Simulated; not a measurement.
# The cost of calculations on C3H5NO3Si

C3H5NO3Si (SMILES O[SiH2]Oc1cocn1) has 13 atoms, and is taken here as neutral and with spin multiplicity 3, which need not be its ground state. A run at the CCSD(T)/def2-SVP level (141 basis functions) took 3.7 min, on 2 threads of an Intel Xeon at 2.7 GHz.

Neighbour distances include: Si–O 1.65 to 1.76 Å, C–O 1.32 to 1.47 Å, C–N 1.32 to 1.40 Å, C–C 1.46 Å. Single points, run with an electronic-structure code. Settings: unrestricted. Each run used 2 threads of an Intel Xeon at 2.7 GHz.
- MP2 (def2-TZVPP, 329 functions; 12 frozen orbitals): 51 s; energy −686.08278 hartree, correlation energy −1.44120 hartree
- CCSD(T) (def2-SVP, 141 functions; 12 frozen orbitals): 3.7 min; energy −685.29232 hartree, correlation energy −1.23542 hartree

No ratio is drawn from the two times, since the runs differ in settings.

The CCSD(T)/def2-SVP run was launched with `dft run input.yaml --threads 2 --pin off --max-ram 5220MiB --events-out events.jsonl --progress --plain --runs-dir runs`.

Each time is the wall time of a single run on a host shared with other jobs, which makes it rough. The program was a development build of December 2026, and later builds may differ in speed. Unless noted, its times include a search for a lower state from other starts. The results hold for the settings shown, and need not be converged.
